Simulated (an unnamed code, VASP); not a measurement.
# How long does r²SCAN take for AgAsSe3?

The system is a crystal of composition AgAsSe3. A relaxation of cell and atoms at the r²SCAN+rVV10 level (10 atoms, 6×6×6 k mesh) needed 3.2 min in the unnamed code, on 4 threads of an Arm Neoverse V1.

Starting cell: 10 atoms, space group I4/mcm, edges of 6.923 Å, angles of 121.9°, 121.9° and 86.7°, 22.74 Å³ per atom. Relaxation of cell and atoms, computed with the unnamed code. Settings: plane waves to 500 eV with PAW; a 6×6×6 k mesh; no spin polarisation. r²SCAN+rVV10 took 3.2 min on 4 threads of an Arm Neoverse V1. Result: relaxed volume 23.57 Å³/atom, no gap.

The cell is the same as at the start above. Single point with forces, stress and fields on a grid, run with VASP 6.6.1. Settings: plane waves to 520 eV with PAW (Ag, As, Se); a 4×4×4 k mesh; no spin polarisation; PBEsol. Result: no gap, pressure 0.1 GPa, largest force 0.006 eV/Å.

The r²SCAN+rVV10 run was launched with `dft run input.yaml --threads 4 --pin off --max-ram 4608MiB --backend cpu --events-out ev --progress --plain --runs-dir out`.

Each time is the wall time of a single run on a shared host, where other jobs can slow it. The unnamed code was a development build of December 2026, and later builds may differ in speed. Results belong to these settings; their convergence is not shown here.
